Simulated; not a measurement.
# CH2OS2 at 12 levels of theory: results, times and hardware

CH2OS2 has 6 atoms, and is taken here as neutral and with spin multiplicity 1. A run at the CCSD(T)/def2-TZVPP level (174 basis functions) needed 23 s, on 2 threads of an Intel Xeon Platinum 8488C (Sapphire Rapids). Every run below took under a minute.

Neighbour distances: C–S 1.63 to 1.73 Å, C–O 1.33 Å, S–H 1.35 Å, O–H 0.97 Å. Single points, run with an electronic-structure code. Each run used 2 threads of an Intel Xeon Platinum 8488C (Sapphire Rapids).

| Method | Basis | Energy (hartree) | Correlation energy (hartree) | HOMO–LUMO gap (eV) | Wall time | Notes |
| --- | --- | --- | --- | --- | --- | --- |
| LDA | def2-TZVPP (174 functions) | −907.36995 | – | – | 0.80 s |  |
| PBE-D4 | def2-TZVPP (174 functions) | −910.53284 | – | – | 1.3 s |  |
| B97M-V | def2-TZVPP (174 functions) | −910.76298 | – | – | 4.1 s |  |
| r²SCAN-D4 | def2-TZVPP (174 functions) | −910.87868 | – | – | 2.5 s |  |
| HF | STO-3G (30 functions) | −898.71596 | – | – | 0.10 s |  |
| B3LYP-D4 | def2-TZVPP (174 functions) | −911.02980 | – | – | 2.0 s |  |
| PBE0-D4 | def2-TZVPP (174 functions) | −910.58943 | – | 5.43 | 2.0 s |  |
| ωB97M-V | def2-TZVPP (174 functions) | −910.90887 | – | – | 4.7 s |  |
| PBE-QIDH | def2-TZVPP (174 functions) | −910.39255 | – | – | 3.4 s | 12 frozen orbitals |
| MP2 | def2-QZVPP (314 functions) | −909.84809 | −0.80353 | – | 11 s | 12 frozen orbitals |
| RPA@PBE | def2-TZVPP (174 functions) | −910.15113 | −1.18890 | – | 2.7 s | 12 frozen orbitals |
| CCSD(T) | def2-TZVPP (174 functions) | −909.82695 | −0.80993 | – | 23 s | 12 frozen orbitals |

At the same numerical settings on the same kind of machine, PBE-QIDH/def2-TZVPP took about 2.6 times as long as PBE-D4/def2-TZVPP, RPA@PBE/def2-TZVPP about 2.1 times and CCSD(T)/def2-TZVPP about 17 times. No ratio to PBE-D4/def2-TZVPP is drawn for MP2/def2-QZVPP, since the runs differ in settings.

The CCSD(T)/def2-TZVPP run was launched with `dft run in.yaml --threads 2 --pin off --events-out ev --progress --plain --max-ram 4352MiB`.

Each time is the wall time of a single run on a shared host, where other jobs can slow it. The program was a development build of December 2026, and later builds may differ in speed. Unless noted, its times include a search for a lower state from other starts. The results hold for the settings shown, and need not be converged.
